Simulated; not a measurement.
# HfTe2 at 5 levels of theory: results, times and hardware

The system is a crystal of composition HfTe2. A run at the HSE06 level (3 atoms, 4×4×4 k mesh) took 51 s, on 4 threads of an Arm Neoverse N1. Every run below took under five minutes.

Cell: 3 atoms, space group R-3m, edges of 7.344 Å, angles of 31.3°, 31.62 Å³ per atom. Single points with forces and stress, computed with an electronic-structure code. Settings: no spin polarisation.
- PBE (plane waves to 420 eV with PAW; 6×6×6 mesh): 2.5 s on 4 threads of an Arm Neoverse N1; no gap, pressure 1.3 GPa, largest force 0.183 eV/Å
- r²SCAN (plane waves to 500 eV with PAW; 8×8×8 mesh; also bands on a path): 20 s on 2 threads of an Arm Neoverse V1; no gap, pressure 0.9 GPa, largest force 0.018 eV/Å
- HSE06 (plane waves to 420 eV with PAW; 4×4×4 mesh; also fields on a grid): 51 s on 4 threads of an Arm Neoverse N1; no gap, pressure 1.0 GPa, largest force 0.014 eV/Å

No ratio to PBE is drawn for r²SCAN or HSE06, since the runs differ in hardware or settings.

Starting cell: 3 atoms, space group R-3m, edges of 7.160 Å, angles of 31.6°, 29.79 Å³ per atom. Relaxations of cell and atoms, computed with an electronic-structure code. Settings: an 8×8×8 k mesh; no spin polarisation. Each one ran with 2 threads of an Arm Neoverse V1.
- PBE-D4 (plane waves to 420 eV with PAW): 36 s; relaxed volume 30.34 Å³/atom, no gap
- r²SCAN+rVV10 (plane waves to 500 eV with PAW; also fields on a grid): 2.3 min; relaxed volume 31.62 Å³/atom, no gap

No ratio is drawn from the two times, since the runs differ in settings.

The HSE06 run was launched with `dft run input.yaml --threads 4 --pin off --max-ram 3686MiB --backend cpu --events-out ev --progress --plain --runs-dir out`.

Times are wall-clock times, each measured once on a shared host, where other jobs can slow it. The times of the program are those of a development build of December 2026. The 4×4×4 mesh is coarse, and a denser one would cost more. The results hold for the settings shown, and need not be converged.
